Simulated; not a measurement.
# The cost of calculations on Al2H2

Al2H2 has 4 atoms, and is taken here as neutral and with spin multiplicity 3, which need not be its ground state. A run at the CCSD(T)/def2-QZVPP level (200 basis functions) needed 31 s, on one NVIDIA H100 GPU and 2 threads of an AMD EPYC 7R13 (Zen 3). Every run below took under five minutes.

Neighbour distances: Al–Al 2.63 Å, Al–H 1.62 to 1.89 Å. Single points, run with an electronic-structure code.

| Method | Basis | Energy (hartree) | Correlation energy (hartree) | Wall time | Hardware | Notes |
| --- | --- | --- | --- | --- | --- | --- |
| PBE | cc-pVDZ (46 functions) | −485.67713 | – | 1.6 s | 1 thread, AMD EPYC 7R13 (Zen 3) | unrestricted |
| r²SCAN | cc-pVDZ (46 functions) | −485.89731 | – | 3.7 s | 1 thread, AMD EPYC 7R13 (Zen 3) | unrestricted |
| HF | cc-pVDZ (46 functions) | −484.90700 | – | 0.76 s | 1 thread, AMD EPYC 7R13 (Zen 3) | unrestricted |
| B3LYP | cc-pVDZ (46 functions) | −485.99276 | – | 1.6 s | 1 thread, AMD EPYC 7R13 (Zen 3) | unrestricted |
| HSE06 | cc-pVDZ (46 functions) | −485.71099 | – | 1.9 s | 1 thread, AMD EPYC 7R13 (Zen 3) | unrestricted |
| PBE0 | cc-pVDZ (46 functions) | −485.72292 | – | 1.8 s | 1 thread, AMD EPYC 7R13 (Zen 3) | unrestricted |
| B2PLYP | cc-pVDZ (46 functions) | −485.70173 | – | 1.8 s | 1 thread, AMD EPYC 7R13 (Zen 3) | 10 frozen orbitals; unrestricted |
| RPA@PBE | cc-pVDZ (46 functions) | −485.14270 | −0.25718 | 2.1 s | 1 thread, AMD EPYC 7R13 (Zen 3) | 10 frozen orbitals; unrestricted |
| CCSD(T) | cc-pVDZ (46 functions) | −485.05104 | −0.14404 | 2.6 s | 1 thread, AMD EPYC 7R13 (Zen 3) | 10 frozen orbitals; unrestricted |
| CCSD(T) | def2-QZVPP (200 functions) | −485.10218 | −0.17111 | 31 s | 1 × NVIDIA H100 + 2 threads, AMD EPYC 7R13 (Zen 3) | 10 frozen orbitals; unrestricted |
| CCSDT | def2-mTZVP (50 functions) | −485.01542 | −0.12052 | 85 s | 1 thread, Arm Neoverse V1 | 10 frozen orbitals; restricted open-shell; also forces |
| CCSDT(Q) | cc-pVDZ (46 functions) | −485.05324 | −0.14624 | 13 s | 1 thread, AMD EPYC 7R13 (Zen 3) | 10 frozen orbitals; unrestricted |
| CCSDTQ | cc-pVDZ (46 functions) | −485.05328 | −0.14627 | 37 s | 1 × NVIDIA H100 + 2 threads, AMD EPYC 7R13 (Zen 3) | 10 frozen orbitals; unrestricted |
| full CI | 6-31G (30 functions) | −484.93611 | – | 81 s | 1 thread, Arm Neoverse V1 | 10 frozen orbitals; restricted open-shell |

No ratio to PBE/cc-pVDZ is drawn for the higher levels, because of different hardware or settings or searches for a lower state. CCSDTQ/cc-pVDZ lies 2.24 millihartree below CCSD(T)/cc-pVDZ. The T1 diagnostic reaches 0.058, so coupled cluster is less dependable here than usual.

The CCSD(T)/def2-QZVPP run was launched with `dft run in.yaml --threads 2 --pin off --events-out ev --progress --plain --max-ram 24576MiB --backend cuda --devices 0, --max-vram 18GiB`.

Each time is the wall time of a single run on a host shared with other jobs, which makes it rough. Other jobs may have used the GPU too. The program was a development build of December 2026, and later builds may differ in speed. Unless noted, its times include a search for a lower state from other starts. The results hold for the settings shown, and need not be converged.
